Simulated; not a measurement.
# What BLYP and ωB97X cost for C3H3FO

C3H3FO has 8 atoms, and is taken here with a charge of −1 and with spin multiplicity 2. A run at the ωB97X/cc-pVTZ level (192 basis functions) took 38 s, on 2 threads of an Arm Neoverse V2.

Neighbour distances include: C–F 1.27 Å, C–O 1.41 Å, C–C 1.20 to 1.46 Å, O–H 0.96 Å. Single point with forces, computed with an electronic-structure code. Settings: cc-pVTZ (192 functions); unrestricted. ωB97X took 38 s on 2 threads of an Arm Neoverse V2. Result: energy −291.00355 hartree.

Another geometry was used too. Neighbour distances include: C–F 1.19 Å, C–O 1.45 Å, C–C 1.11 to 1.50 Å, O–H 0.83 Å. No bond of normal length joins C3H2FO and H, which come within 1.40 Å. The geometry need not be a minimum. Single point with forces, run with an electronic-structure code. Settings: cc-pVTZ-DK (192 functions); unrestricted. BLYP-D3(BJ) took 6.5 s on 2 threads of an Arm Neoverse V2. Result: energy −291.13894 hartree.

The ωB97X/cc-pVTZ run was launched with `dft run in.yaml --threads 2 --pin off --events-out ev --progress --plain --max-ram 4352MiB`.

Times are wall-clock times, each measured once on a host shared with other jobs, which makes it rough. The times of the program are those of a development build of December 2026. Unless noted, its times include a search for a lower state from other starts. The results hold for the settings shown, and need not be converged.
